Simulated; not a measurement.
C2H3AgClN at 3 levels of theory: results, times and hardware

C2H3AgClN has 8 atoms, and is taken here with a charge of +1 and with spin multiplicity 2. A run at the PBE0-D4/def2-TZVP level (188 basis functions) needed 22 s, on 4 threads of an Arm Neoverse V1, building on an earlier run.

Neighbour distances include: Ag–Cl 2.28 Å, Ag–N 2.08 Å, C–N 1.15 Å, C–C 1.45 Å. Single points, computed with an electronic-structure code. Settings: def2-TZVP (188 functions); unrestricted; no search from other starts; core potential; started from an earlier run. Hardware for each run: 4 threads of an Arm Neoverse V1.

Method     Energy (hartree)  Wall time
PBE-D4     −739.41886        26 s
r²SCAN-D4  −739.69711        44 s
PBE0-D4    −739.43692        22 s

No ratio to PBE-D4 is drawn for r²SCAN-D4 or PBE0-D4, because of a start from an earlier run.

The PBE0-D4 run was launched with:
    dft run in.yaml --threads 4 --pin off --events-out ev --progress --plain --max-ram 3916MiB

Each time is the wall time of a single run on a host shared with other jobs, which makes it rough. The times of the program are those of a development build of December 2026. Results belong to these settings; their convergence is not shown here.
